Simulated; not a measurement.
# BSi3H6Cl: results and run times by method

BSi3H6Cl has 11 atoms, and is taken here as neutral and with spin multiplicity 1. A run at the r²SCAN-D4/def2-SVP level (116 basis functions) finished in 2.5 s, on 2 threads of an Intel Xeon Platinum 8259CL (Cascade Lake). Every run below took under ten seconds.

Neighbour distances include: Si–Cl 2.07 Å, Si–Si 2.31 Å, B–Si 1.86 to 1.88 Å, Si–H 1.47 to 1.49 Å. Single points, computed with an electronic-structure code. Each one ran with 2 threads of an Intel Xeon Platinum 8259CL (Cascade Lake).
- r²SCAN-D4 (def2-SVP, 116 functions; no search from other starts): 2.5 s; energy −1356.54232 hartree, HOMO–LUMO gap 1.97 eV
- HF (STO-3G, 47 functions): 0.34 s; energy −1339.19377 hartree

No cost ratio is given, since the runs differ in settings.

The r²SCAN-D4/def2-SVP run was launched with `dft run input.yaml --threads 2 --pin off --max-ram 4350MiB --events-out events.jsonl --progress --plain --runs-dir runs`.

Times are wall-clock times, each measured once on a host shared with other jobs, which makes it rough. The program was a development build of December 2026, and later builds may differ in speed. Unless noted, its times include a search for a lower state from other starts. Results belong to these settings; their convergence is not shown here.
